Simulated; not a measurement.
# CH4FInO2: results and run times by method

CH4FInO2 (SMILES C[O][In]([OH])[F]) has 9 atoms, and is taken here as neutral and with spin multiplicity 1. A run at the CCSD(T)/def2-TZVPP level (230 basis functions) finished in 4.3 min, on 4 threads of an Arm Neoverse V1. Every run below took under five minutes.

Neighbour distances include: In–F 1.94 Å, In–O 1.96 to 1.97 Å, C–O 1.41 Å, O–H 0.96 Å. Single points, run with an electronic-structure code. Settings: core potential. Each run used 4 threads of an Arm Neoverse V1.

| Method | Basis | Energy (hartree) | Correlation energy (hartree) | HOMO–LUMO gap (eV) | Dipole (D) | Wall time | Notes |
| --- | --- | --- | --- | --- | --- | --- | --- |
| LDA | def2-TZVPP (230 functions) | −478.70607 | – | 3.25 | – | 1.2 s |  |
| BLYP-D4 | def2-TZVPP (230 functions) | −481.03383 | – | 3.34 | – | 2.1 s |  |
| B97M-V | def2-TZVPP (230 functions) | −481.02900 | – | 3.90 | – | 9.5 s |  |
| r²SCAN-D4 | def2-TZVPP (230 functions) | −481.04557 | – | 3.94 | 1.93 | 4.7 s | also forces |
| HSE06-D4 | def2-TZVPP (230 functions) | −480.79298 | – | 5.11 | – | 3.4 s |  |
| PBE0-D4 | def2-TZVPP (230 functions) | −480.80751 | – | 5.89 | – | 2.9 s |  |
| r²SCANh-D4 | def2-TZVPP (230 functions) | −481.01228 | – | 4.87 | – | 5.0 s |  |
| B2PLYP | def2-TZVPP (230 functions) | −480.71532 | – | – | – | 6.0 s | 8 frozen orbitals |
| MP2 | def2-QZVPP (430 functions) | −480.21218 | −1.45757 | – | – | 18 s | 8 frozen orbitals |
| RPA@PBE | def2-TZVPP (230 functions) | −480.44920 | −1.79454 | – | – | 7.0 s | 8 frozen orbitals |
| CCSD(T) | def2-TZVPP (230 functions) | −479.97558 | −1.23750 | – | – | 4.3 min | 8 frozen orbitals |

At the same numerical settings on the same kind of machine, B2PLYP/def2-TZVPP took about 5.0 times as long as LDA/def2-TZVPP, RPA@PBE/def2-TZVPP about 5.8 times and CCSD(T)/def2-TZVPP about 210 times. No ratio to LDA/def2-TZVPP is drawn for r²SCAN-D4/def2-TZVPP or MP2/def2-QZVPP, since the runs differ in settings.

The CCSD(T)/def2-TZVPP run was launched with `dft run in.yaml --threads 4 --pin off --events-out ev --progress --plain --max-ram 10444MiB`.

Each time is the wall time of a single run on a host shared with other jobs, which makes it rough. The times of the program are those of a development build of December 2026. Unless noted, its times include a search for a lower state from other starts. The results hold for the settings shown, and need not be converged.
